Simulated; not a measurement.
# CHFOZn at 3 levels of theory: results, times and hardware

CHFOZn (SMILES O=[CH][Zn][F]) has 5 atoms, and is taken here as neutral and with spin multiplicity 1. A run at the CCSD(T)/def2-TZVP level (147 basis functions) took 3.3 min, on 1 thread of an Arm Neoverse N1. Every run below took under five minutes.

Neighbour distances: Zn–F 1.76 Å, Zn–C 1.99 Å, C–O 1.20 Å, C–H 1.12 Å. Single points, computed with an electronic-structure code. Hardware for each run: 1 thread of an Arm Neoverse N1.

| Method | Basis | Energy (hartree) | Correlation energy (hartree) | HOMO–LUMO gap (eV) | Dipole (D) | Wall time | Notes |
| --- | --- | --- | --- | --- | --- | --- | --- |
| PBE0 | def2-TZVPD (177 functions) | −1992.79195 | – | 5.01 | 2.33 | 15 s | also forces |
| CCSD(T) | def2-TZVP (147 functions) | −1991.90603 | −1.26505 | – | – | 3.3 min | 8 frozen orbitals |

No ratio is drawn from the two times, since the runs differ in settings.

Another geometry was used too. Neighbour distances: Zn–F 1.74 Å, Zn–C 2.06 Å, C–O 1.18 Å, C–H 1.10 Å. Single point, computed with an electronic-structure code. Settings: def2-SVP (78 functions); no search from other starts. r²SCAN-D4 took 3.9 s on 1 thread of an Arm Neoverse N1. Result: energy −1992.60208 hartree.

The CCSD(T)/def2-TZVP run was launched with `dft run input.yaml --threads 1 --pin off --max-ram 2610MiB --events-out events.jsonl --progress --plain --runs-dir runs`.

Times are wall-clock times, each measured once on a host shared with other jobs, which makes it rough. The times of the program are those of a development build of December 2026. Unless noted, its times include a search for a lower state from other starts. The results hold for the settings shown, and need not be converged.
